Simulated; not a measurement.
How long does PBE0 take for C7H19GeN?

C7H19GeN has 28 atoms, and is taken here with a charge of +1 and with spin multiplicity 2. A run at the PBE0-D4/def2-TZVP level (410 basis functions) finished in 53 s, on 4 threads of an Intel Xeon Platinum 8259CL (Cascade Lake). Every run below took under five minutes.

Neighbour distances include: Ge–N 1.85 Å, Ge–C 1.96 to 1.97 Å, C–N 1.45 Å, C–C 1.53 Å. Single points, run with an electronic-structure code. Settings: def2-TZVP (410 functions); unrestricted; no search from other starts. Each run used 4 threads of an Intel Xeon Platinum 8259CL (Cascade Lake).

Method      Energy (hartree)  Wall time  Notes
PBE-D4      −2409.03419       17 s       started from an earlier run
PBE0-D4     −2409.13803       53 s
r²SCAN0-D4  −2409.53495       61 s       started from an earlier run

No ratio to PBE-D4 is drawn for PBE0-D4 or r²SCAN0-D4, because of different settings or a start from an earlier run.

The starting geometry is the same as above. Geometry optimisation, computed with an electronic-structure code. Settings: def2-SVP (239 functions); unrestricted; no search from other starts. r²SCAN-D4 took 3.7 min on 4 threads of an Intel Xeon Platinum 8259CL (Cascade Lake). Result: energy −2408.97658 hartree.

The PBE0-D4/def2-TZVP run was launched with:
    dft run in.yaml --threads 4 --pin off --events-out ev --progress --plain --max-ram 6963MiB

Each time is the wall time of a single run on a shared host, where other jobs can slow it. The program was a development build of December 2026, and later builds may differ in speed. Results belong to these settings; their convergence is not shown here.
